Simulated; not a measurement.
# What r²SCAN and CCSD(T) cost for C5H5NSSe

C5H5NSSe (SMILES N=Cc1ccc([SeH])s1) has 13 atoms, and is taken here as neutral and with spin multiplicity 1. A run at the CCSD(T)/def2-SVP level (159 basis functions) took 48 s, on 4 threads of an Arm Neoverse V2. Every run below took under a minute.

Neighbour distances include: C–Se 1.91 Å, C–S 1.74 to 1.75 Å, C–N 1.28 Å, C–C 1.38 to 1.46 Å. Single points, computed with an electronic-structure code. Hardware for each run: 4 threads of an Arm Neoverse V2.
- MP2 (def2-TZVPP, 346 functions; 20 frozen orbitals): 11 s; energy −3045.57269 hartree, correlation energy −1.44025 hartree
- CCSD(T) (def2-SVP, 159 functions; 20 frozen orbitals): 48 s; energy −3044.69341 hartree, correlation energy −1.27617 hartree

No ratio is drawn from the two times, since the runs differ in settings.

Another geometry was used too. Neighbour distances include: C–Se 1.89 Å, C–S 1.73 to 1.74 Å, C–N 1.26 Å, C–C 1.37 to 1.45 Å. Single point, run with an electronic-structure code. Settings: def2-SVP (159 functions); no search from other starts. r²SCAN-D4 took 2.3 s on 4 threads of an Arm Neoverse V2. Result: energy −3047.23158 hartree.

The CCSD(T)/def2-SVP run was launched with `dft run input.yaml --threads 4 --pin off --max-ram 7830MiB --events-out events.jsonl --progress --plain --runs-dir runs`.

Each time is the wall time of a single run on a shared host, where other jobs can slow it. The times of the program are those of a development build of December 2026. Unless noted, its times include a search for a lower state from other starts. Results belong to these settings; their convergence is not shown here.
